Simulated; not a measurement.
# Timings for Hf2Se4: PBE, MP2 and more

Hf2Se4 has 6 atoms, and is taken here with a charge of −1 and with spin multiplicity 2. A run at the MP2/def2-mTZVP level (216 basis functions) finished in 4.0 min, on 4 threads of an Arm Neoverse V2.

Neighbour distances: Hf–Hf 3.44 Å, Hf–Se 2.36 to 2.56 Å. Single points, computed with an electronic-structure code. Settings: unrestricted; core potential. Each run used 4 threads of an Arm Neoverse V2.

| Method | Basis | Energy (hartree) | Correlation energy (hartree) | Wall time | Notes |
| --- | --- | --- | --- | --- | --- |
| PBE-D4 | def2-SVP (192 functions) | −9700.04326 | – | 9.5 s | no search from other starts; started from an earlier run |
| r²SCAN-D4 | def2-SVP (192 functions) | −9701.45666 | – | 29 s | no search from other starts; started from an earlier run |
| PBE0-D4 | def2-SVP (192 functions) | −9700.26690 | – | 38 s | no search from other starts |
| MP2 | def2-mTZVP (216 functions) | −9696.27420 | −1.65929 | 4.0 min | no frozen orbitals; also forces |

No ratio to PBE-D4/def2-SVP is drawn for r²SCAN-D4/def2-SVP, PBE0-D4/def2-SVP or MP2/def2-mTZVP, because of different settings or a start from an earlier run.

The MP2/def2-mTZVP run was launched with `dft run in.yaml --threads 4 --pin off --events-out ev --progress --plain --max-ram 4787MiB`.

Each time is the wall time of a single run on a host shared with other jobs, which makes it rough. The program was a development build of December 2026, and later builds may differ in speed. Unless noted, its times include a search for a lower state from other starts. The results hold for the settings shown, and need not be converged.
